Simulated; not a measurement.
# The cost of calculations on Nb2O5

Nb2O5 has 7 atoms, and is taken here with a charge of −1 and with spin multiplicity 2. A run at the RPA@PBE/def2-TZVPD level (280 basis functions) took 22 s, on 4 threads of an Arm Neoverse V2, building on an earlier run.

Neighbour distances: Nb–Nb 2.89 Å, Nb–O 1.73 to 2.30 Å, O–O 1.42 to 1.45 Å. Single points, run with an electronic-structure code. Settings: unrestricted; no search from other starts. Each one ran with 4 threads of an Arm Neoverse V2.

| Method | Basis | Energy (hartree) | Correlation energy (hartree) | Wall time | Notes |
| --- | --- | --- | --- | --- | --- |
| PBE-D4 | def2-TZVPD (280 functions) | −489.99190 | – | 9.5 s | core potential; started from an earlier run; also forces |
| r²SCAN-D4 | def2-TZVPD (280 functions) | −490.18273 | – | 23 s | core potential; started from an earlier run |
| HF | STO-3G (79 functions) | −7801.23690 | – | 4.3 s |  |
| B3LYP-D4 | def2-TZVPD (280 functions) | −490.31851 | – | 19 s | core potential; started from an earlier run |
| CAM-B3LYP-D4 | def2-TZVPD (280 functions) | −490.06263 | – | 58 s | core potential; started from an earlier run |
| PBE0-D4 | def2-TZVPD (280 functions) | −489.85794 | – | 18 s | core potential; started from an earlier run |
| B2PLYP | def2-TZVPD (280 functions) | −489.84095 | – | 26 s | 5 frozen orbitals; core potential; started from an earlier run |
| MP2 | def2-TZVPD (280 functions) | −489.12631 | −1.92637 | 18 s | 5 frozen orbitals; core potential; started from an earlier run |
| RPA@PBE | def2-TZVPD (280 functions) | −489.89319 | −2.88710 | 22 s | 5 frozen orbitals; core potential; started from an earlier run |

No ratio to PBE-D4/def2-TZVPD is drawn for the higher levels, since the runs differ in settings. The highest filled level lies above zero in at least one run, where the extra charge is then held only by the finite basis. ⟨S²⟩ of the unrestricted determinant reaches 2.60, against 0.75 for a pure spin state.

The RPA@PBE/def2-TZVPD run was launched with `dft run in.yaml --threads 4 --pin off --events-out ev --progress --plain --max-ram 4787MiB`.

Each time is the wall time of a single run on a host shared with other jobs, which makes it rough. The program was a development build of December 2026, and later builds may differ in speed. The results hold for the settings shown, and need not be converged.
